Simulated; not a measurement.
# Timings for CH2SSe: HF and r²SCAN

CH2SSe (SMILES C=S=[Se]) has 5 atoms, and is taken here as neutral and with spin multiplicity 1. A run at the r²SCAN-D4/def2-SVP level (74 basis functions) took 0.78 s, on 1 thread of an Intel Xeon 6975P-C (Granite Rapids). Every run below took under ten seconds.

Neighbour distances: Se–S 2.09 Å, C–S 1.65 Å, C–H 1.07 Å. Single points, run with an electronic-structure code. Hardware for each run: 1 thread of an Intel Xeon 6975P-C (Granite Rapids).
- r²SCAN-D4 (def2-SVP, 74 functions; no search from other starts): 0.78 s; energy −2838.51192 hartree
- HF (STO-3G, 34 functions): 0.14 s; energy −2805.19125 hartree

No ratio is drawn from the two times, since the runs differ in settings.

The r²SCAN-D4/def2-SVP run was launched with `dft run input.yaml --threads 1 --pin off --max-ram 2610MiB --events-out events.jsonl --progress --plain --runs-dir runs`.

Times are wall-clock times, each measured once on a shared host, where other jobs can slow it. The times of the program are those of a development build of December 2026. Unless noted, its times include a search for a lower state from other starts. Results belong to these settings; their convergence is not shown here.
